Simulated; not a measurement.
# What r²SCAN and CCSD(T) cost for C3H6N2OSi2

C3H6N2OSi2 (SMILES N#CC1[SiH2]N[SiH2]C1=O) has 14 atoms, and is taken here as neutral and with spin multiplicity 1. A run at the CCSD(T)/def2-SVP level (150 basis functions) needed 35 s, on 4 threads of an Arm Neoverse V1. Every run below took under a minute.

Neighbour distances include: Si–N 1.75 Å, Si–C 1.92 to 1.95 Å, C–O 1.21 Å, C–N 1.16 Å. Single points, computed with an electronic-structure code. Each one ran with 4 threads of an Arm Neoverse V1.
- MP2 (def2-TZVPP, 354 functions; 16 frozen orbitals): 12 s; energy −880.22317 hartree, correlation energy −1.32148 hartree
- CCSD(T) (def2-SVP, 150 functions; 16 frozen orbitals): 35 s; energy −879.50497 hartree, correlation energy −1.16506 hartree

No cost ratio is given, since the runs differ in settings.

Another geometry was used too. Neighbour distances include: Si–N 1.73 to 1.74 Å, Si–C 1.92 Å, C–O 1.20 Å, C–N 1.15 Å. Single point, computed with an electronic-structure code. Settings: def2-SVP (150 functions); no search from other starts. r²SCAN-D4 took 2.3 s on 4 threads of an Arm Neoverse V1. Result: energy −881.02971 hartree.

The CCSD(T)/def2-SVP run was launched with `dft run input.yaml --threads 4 --pin off --max-ram 7830MiB --events-out events.jsonl --progress --plain --runs-dir runs`.

Times are wall-clock times, each measured once on a host shared with other jobs, which makes it rough. The program was a development build of December 2026, and later builds may differ in speed. Unless noted, its times include a search for a lower state from other starts. The results hold for the settings shown, and need not be converged.
